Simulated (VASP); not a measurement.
# The cost of calculations on Cs3BiF6

The system is a crystal of composition Cs3BiF6. A relaxation of cell and atoms at the r²SCAN level (10 atoms, 4×4×4 k mesh) needed 54 min in VASP, with 1 MPI rank on an Intel Xeon (Emerald Rapids).

Starting cell: 10 atoms, space group Fm-3m, edges of 7.124 Å, angles of 60°, 25.57 Å³ per atom. Relaxations of cell and atoms, run with VASP 6.6.1. Settings: no spin polarisation.

| Method | Basis | k mesh | Relaxed volume (Å³/atom) | Gap (eV) | Wall time | Hardware |
| --- | --- | --- | --- | --- | --- | --- |
| LDA | PAW (Bi_d, Cs_sv, F), 600 eV | 3×3×3 | 23.67 | 4.36 | 5.0 min | 1 MPI rank, Intel Xeon Platinum 8259CL (Cascade Lake) |
| r²SCAN | PAW (Bi_d, Cs_sv, F), 660 eV | 4×4×4 | 25.63 | 5.00 | 54 min | 1 MPI rank, Intel Xeon (Emerald Rapids) |

No ratio is drawn from the two times, since the runs differ in hardware and settings. The time of r²SCAN includes a first relaxation with PBE, which took 21 min.

Each step of the r²SCAN run was launched with `mpirun -np 1 vasp_std > vasp.out`.

Times are wall-clock times, each measured once on a host shared with other jobs, which makes it rough. Gaps are read on the k mesh, which can miss the band edges. The results hold for the settings shown, and need not be converged.
